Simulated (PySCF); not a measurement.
# The cost of calculations on CH3Pb

CH3Pb has 5 atoms, and is taken here with a charge of +1 and with spin multiplicity 1. A run at the B3LYP level (55 basis functions) finished in 1.4 s in PySCF, on 2 threads of an Arm Neoverse V2, building on an earlier run. Every run below took under ten seconds.

Neighbour distances: Pb–C 2.26 Å, C–H 1.11 Å. Single points with forces, computed with PySCF 2.14.0. Settings: Pb def2-SVP with ECP60, C def2-SVP, H def2-SVP (55 functions); density fitting; started from an earlier run. Each one ran with 2 threads of an Arm Neoverse V2.
- M06-L: 2.2 s; energy −232.59815 hartree, HOMO–LUMO gap 2.72 eV
- r²SCAN: 2.1 s; energy −232.53439 hartree, HOMO–LUMO gap 2.74 eV
- B3LYP: 1.4 s; energy −232.54668 hartree, HOMO–LUMO gap 3.58 eV
- TPSSh: 2.1 s; energy −232.42433 hartree, HOMO–LUMO gap 3.15 eV

No ratio to M06-L is drawn for B3LYP or TPSSh, because of a start from an earlier run.

The B3LYP run was launched with `OMP_NUM_THREADS=2 python run.py`.

Each time is the wall time of a single run on a host shared with other jobs, which makes it rough. Results belong to these settings; their convergence is not shown here.
